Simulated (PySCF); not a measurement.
# The cost of calculations on C2H5F3OSi

C2H5F3OSi (SMILES CO[SiH2]C(F)(F)F) has 12 atoms, and is taken here as neutral and with spin multiplicity 1. An NMR calculation at the B3LYP/pcSseg-1 level (151 basis functions) needed 14 s in PySCF, on 1 thread of an Arm Neoverse V1. Every run below took under a minute.

Neighbour distances include: Si–O 1.65 Å, Si–C 1.92 Å, C–F 1.34 Å, C–O 1.40 Å. NMR calculations, computed with PySCF 2.14.0 (with in-house routines). Settings: pcSseg-1 (151 functions); density fitting. Hardware for each run: 1 thread of an Arm Neoverse V1.

| Method | Mean C shielding (ppm) | Mean H shielding (ppm) | HOMO–LUMO gap (eV) | Wall time |
| --- | --- | --- | --- | --- |
| BLYP | 78.0 | 27.18 | 6.32 | 20 s |
| OPBE | 93.0 | 27.07 | 6.51 | 19 s |
| B3LYP | 84.9 | 27.29 | 8.28 | 14 s |
| BHandHLYP | 94.2 | 27.47 | 11.17 | 14 s |
| PBE0 | 91.6 | 27.16 | 8.73 | 14 s |

At the same numerical settings on the same kind of machine, PBE0 took about 0.70 times as long as BLYP. A ratio under one can come from fewer iterations or a quieter host.

Each time is the wall time of a single run on a host shared with other jobs, which makes it rough. The results hold for the settings shown, and need not be converged.
